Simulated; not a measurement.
# AlNH6O3: results and run times by method

AlNH6O3 has 11 atoms, and is taken here as neutral and with spin multiplicity 1. A run at the CCSD(T)/def2-TZVPP level (250 basis functions) took 1.7 min, on 8 threads of an Arm Neoverse V1. Every run below took under five minutes.

Neighbour distances: Al–O 1.70 to 1.91 Å, Al–N 1.89 Å, O–H 0.95 to 1.12 Å, N–H 1.01 Å. The geometry comes from a search for a transition state. Single points, run with an electronic-structure code. Each one ran with 8 threads of an Arm Neoverse V1.

| Method | Basis | Energy (hartree) | Correlation energy (hartree) | HOMO–LUMO gap (eV) | Wall time | Notes |
| --- | --- | --- | --- | --- | --- | --- |
| LDA | def2-TZVPP (250 functions) | −523.65818 | – | – | 0.85 s |  |
| PBE-D4 | def2-TZVPP (250 functions) | −526.34935 | – | – | 1.2 s |  |
| B97M-V | def2-TZVPP (250 functions) | −526.64564 | – | – | 4.8 s |  |
| r²SCAN-D4 | def2-TZVPP (250 functions) | −526.62828 | – | – | 2.6 s |  |
| HF | STO-3G (35 functions) | −517.86685 | – | – | 0.10 s |  |
| B3LYP-D4 | def2-TZVPP (250 functions) | −526.82917 | – | – | 1.5 s |  |
| PBE0-D4 | def2-TZVPP (250 functions) | −526.37334 | – | 8.06 | 1.8 s |  |
| ωB97M-V | def2-TZVPP (250 functions) | −526.68199 | – | – | 5.0 s |  |
| B2PLYP | def2-TZVPP (250 functions) | −526.48963 | – | – | 3.2 s | 9 frozen orbitals |
| MP2 | def2-QZVPP (478 functions) | −525.92490 | −1.13930 | – | 13 s | 9 frozen orbitals |
| RPA@PBE | def2-TZVPP (250 functions) | −526.32808 | −1.62126 | – | 3.8 s | 9 frozen orbitals |
| CCSD(T) | def2-TZVPP (250 functions) | −525.87260 | −1.10868 | – | 1.7 min | 9 frozen orbitals |

On like hardware and at like settings, B2PLYP/def2-TZVPP took about 2.6 times as long as PBE-D4/def2-TZVPP, RPA@PBE/def2-TZVPP about 3.0 times and CCSD(T)/def2-TZVPP about 83 times. No ratio to PBE-D4/def2-TZVPP is drawn for MP2/def2-QZVPP, since the runs differ in settings.

The CCSD(T)/def2-TZVPP run was launched with `dft run in.yaml --threads 8 --pin off --events-out ev --progress --plain --max-ram 19148MiB`.

Each time is the wall time of a single run on a shared host, where other jobs can slow it. The times of the program are those of a development build of December 2026. Unless noted, its times include a search for a lower state from other starts. Results belong to these settings; their convergence is not shown here.
